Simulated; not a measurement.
What PBE and RPA@PBE cost for Ta4N4

Ta4N4 has 8 atoms, and is taken here as neutral and with spin multiplicity 1. A run at the RPA@PBE/def2-TZVP level (284 basis functions) finished in 26 s, on 4 threads of an Arm Neoverse V1, building on an earlier run. Every run below took under a minute.

Neighbour distances: Ta–Ta 2.59 to 3.07 Å, Ta–N 1.85 to 2.27 Å. Single points, run with an electronic-structure code. Settings: def2-TZVP (284 functions); no search from other starts; core potential; started from an earlier run. Each one ran with 4 threads of an Arm Neoverse V1.

Method      Energy (hartree)  Correlation energy (hartree)  HOMO–LUMO gap (eV)  Dipole (D)  Wall time  Notes
PBE-D4      −447.22160        –                             0.58                –           7.0 s
r²SCAN-D4   −447.29197        –                             0.84                –           16 s
BHLYP-D4    −446.60231        –                             3.04                –           15 s
PBE0-D4     −446.98014        –                             1.88                4.15        17 s       also forces
r²SCANh-D4  −447.17483        –                             1.33                –           20 s
MP2         −445.79658        −2.40407                      –                   –           18 s       4 frozen orbitals
RPA@PBE     −446.42654        −3.19954                      –                   –           26 s       4 frozen orbitals

No ratio to PBE-D4 is drawn for the higher levels, because of different settings or a start from an earlier run.

The RPA@PBE run was launched with:
    dft run in.yaml --threads 4 --pin off --events-out ev --progress --plain --max-ram 4787MiB

Times are wall-clock times, each measured once on a shared host, where other jobs can slow it. The program was a development build of December 2026, and later builds may differ in speed. Results belong to these settings; their convergence is not shown here.
